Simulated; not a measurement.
# In32As30: results and run times by method

The system is a supercell of composition In32As30. A run at the HSE06 level (62 atoms, 1×1×1 shifted k mesh) needed 75 s, on one NVIDIA GB300 GPU and 8 threads of an Arm Neoverse V2. Every run below took under five minutes.

Cell: 62 atoms, edges of 12.175 Å, angles of 90°, 29.11 Å³ per atom. Single point with forces, populations and analysis of states, computed with an electronic-structure code. Settings: plane waves to 420 eV with PAW; a 1×1×1 shifted k mesh; no spin polarisation; symmetry off. HSE06 took 75 s on one NVIDIA GB300 GPU and 8 threads of an Arm Neoverse V2. Result: largest force 0.129 eV/Å.

At one k point in this cell, the results of HSE06 may be off.

Starting cell: 62 atoms, edges of 12.175 Å, angles of 90°, 29.11 Å³ per atom. Its atoms' positions may differ from those above. Relaxation of the atoms, computed with an electronic-structure code. Further output: populations. Settings: plane waves to 420 eV with PAW; a 1×1×1 shifted k mesh; no spin polarisation; symmetry off. PBEsol took 25 s on one NVIDIA GB300 GPU and 8 threads of an Arm Neoverse V2. Result: gap 0.56 eV.

The HSE06 run was launched with `dft run in.yaml --threads 8 --pin off --max-ram 118750MiB --runs-dir r --events-out ev --progress --plain --backend cuda --devices 0,`.

Each time is the wall time of a single run on a host shared with other jobs, which makes it rough. Other jobs may have used the GPU too. The program was a development build of December 2026, and later builds may differ in speed. Gaps lie between the cell's highest filled and lowest empty level on the k mesh. The results hold for the settings shown, and need not be converged.
